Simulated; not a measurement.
# How long does r²SCAN take for CH6O2Sn?

CH6O2Sn has 10 atoms, and is taken here as neutral and with spin multiplicity 1. A run at the r²SCAN-D4/def2-SVP level (98 basis functions) took 1.3 s, on 2 threads of an Arm Neoverse V2. Every run below took under ten seconds.

Neighbour distances include: Sn–O 2.05 Å, C–O 1.40 Å, Sn–H 1.93 Å, O–H 0.96 Å. No bond of normal length joins CH4OSn and H2O, which come within 2.60 Å. Single points, run with an electronic-structure code. Each run used 2 threads of an Arm Neoverse V2.
- r²SCAN-D4 (def2-SVP, 98 functions; no search from other starts; core potential): 1.3 s; energy −406.28013 hartree
- HF (STO-3G, 48 functions): 0.32 s; energy −6151.78913 hartree

No cost ratio is given, since the runs differ in settings.

The r²SCAN-D4/def2-SVP run was launched with `dft run input.yaml --threads 2 --pin off --max-ram 4350MiB --events-out events.jsonl --progress --plain --runs-dir runs`.

Times are wall-clock times, each measured once on a shared host, where other jobs can slow it. The times of the program are those of a development build of December 2026. Unless noted, its times include a search for a lower state from other starts. The results hold for the settings shown, and need not be converged.
